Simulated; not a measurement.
# The cost of calculations on AuSi3

AuSi3 has 4 atoms, and is taken here as neutral and with spin multiplicity 2. A run at the PBE0-D4/def2-TZVP level (151 basis functions) finished in 10 s, on 4 threads of an Arm Neoverse V2, building on an earlier run.

Neighbour distances: Au–Si 2.43 to 2.59 Å, Si–Si 2.27 Å. Single points, computed with an electronic-structure code. Settings: def2-TZVP (151 functions); unrestricted; no search from other starts; core potential; started from an earlier run. Each run used 4 threads of an Arm Neoverse V2.

| Method | Energy (hartree) | Wall time |
| --- | --- | --- |
| PBE-D4 | −1003.80344 | 2.9 s |
| r²SCAN-D4 | −1004.15815 | 17 s |
| PBE0-D4 | −1003.80769 | 10 s |

No ratio to PBE-D4 is drawn for r²SCAN-D4 or PBE0-D4, because of a start from an earlier run.

The PBE0-D4 run was launched with `dft run in.yaml --threads 4 --pin off --events-out ev --progress --plain --max-ram 3916MiB`.

Times are wall-clock times, each measured once on a shared host, where other jobs can slow it. The times of the program are those of a development build of December 2026. The results hold for the settings shown, and need not be converged.
